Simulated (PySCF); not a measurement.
# C4H11Si at 4 levels of theory: results, times and hardware

C4H11Si (SMILES CCCC[SiH2-]) has 16 atoms, and is taken here with a charge of −1 and with spin multiplicity 1. A run at the CCSD(T)/def2-SVP level (129 basis functions) needed 3.4 min in PySCF, on 1 thread of an Intel Xeon at 2.7 GHz. Every run below took under five minutes.

Neighbour distances: Si–C 1.70 Å, C–C 1.50 to 1.52 Å, Si–H 1.19 Å, C–H 1.07 to 1.09 Å. Single points, run with PySCF 2.14.0. Hardware for each run: 1 thread of an Intel Xeon at 2.7 GHz.

| Method | Basis | Energy (hartree) | Correlation energy (hartree) | HOMO–LUMO gap (eV) | Wall time | Notes |
| --- | --- | --- | --- | --- | --- | --- |
| HF | def2-SVP (129 functions) | −446.35701 | – | 7.30 | 24 s | also forces |
| B3LYP | 6-31G* (101 functions) | −448.34399 | – | 3.56 | 68 s | Cartesian functions; also forces |
| PBE0 | def2-SVP (129 functions) | −447.81291 | – | 3.06 | 82 s | also forces |
| CCSD(T) | def2-SVP (129 functions) | −447.16382 | −0.80681 | – | 3.4 min | 9 frozen orbitals |

On like hardware and at like settings, PBE0/def2-SVP took about 3.4 times as long as HF/def2-SVP. No ratio to HF/def2-SVP is drawn for B3LYP/6-31G* or CCSD(T)/def2-SVP, since the runs differ in settings. The highest filled level lies above zero in at least one run, where the extra charge is then held only by the finite basis.

The CCSD(T)/def2-SVP run was launched with `OMP_NUM_THREADS=1 python job.py`.

Times are wall-clock times, each measured once on a host shared with other jobs, which makes it rough. Results belong to these settings; their convergence is not shown here.
